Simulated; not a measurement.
# How long does CCSD(T) take for AlBH2ClF?

AlBH2ClF (SMILES F[BH][AlH][Cl]) has 6 atoms, and is taken here as neutral and with spin multiplicity 1. A run at the CCSD(T)/def2-TZVPP level (174 basis functions) finished in 32 s, on 2 threads of an Arm Neoverse V2. Every run below took under a minute.

Neighbour distances include: Al–Cl 2.10 Å, Al–B 2.17 Å, B–F 1.32 Å, Al–H 1.58 Å. Single points, run with an electronic-structure code. Settings: def2-TZVPP (174 functions). Each one ran with 2 threads of an Arm Neoverse V2.

| Method | Energy (hartree) | Correlation energy (hartree) | HOMO–LUMO gap (eV) | Wall time | Notes |
| --- | --- | --- | --- | --- | --- |
| PBE-D4 | −828.21852 | – | – | 1.8 s |  |
| r²SCAN-D4 | −828.56500 | – | – | 3.8 s |  |
| B3LYP-D4 | −828.73510 | – | – | 2.5 s |  |
| PBE0-D4 | −828.28592 | – | 4.82 | 2.2 s |  |
| ωB97M-V | −828.60551 | – | – | 8.0 s |  |
| CCSD(T) | −827.53963 | −0.66328 | – | 32 s | 12 frozen orbitals |

On like hardware and at like settings, r²SCAN-D4 took about 2.2 times as long as PBE-D4, ωB97M-V about 4.6 times and CCSD(T) about 18 times.

The CCSD(T) run was launched with `dft run in.yaml --threads 2 --pin off --events-out ev --progress --plain --max-ram 4352MiB`.

Each time is the wall time of a single run on a shared host, where other jobs can slow it. The program was a development build of December 2026, and later builds may differ in speed. Unless noted, its times include a search for a lower state from other starts. Results belong to these settings; their convergence is not shown here.
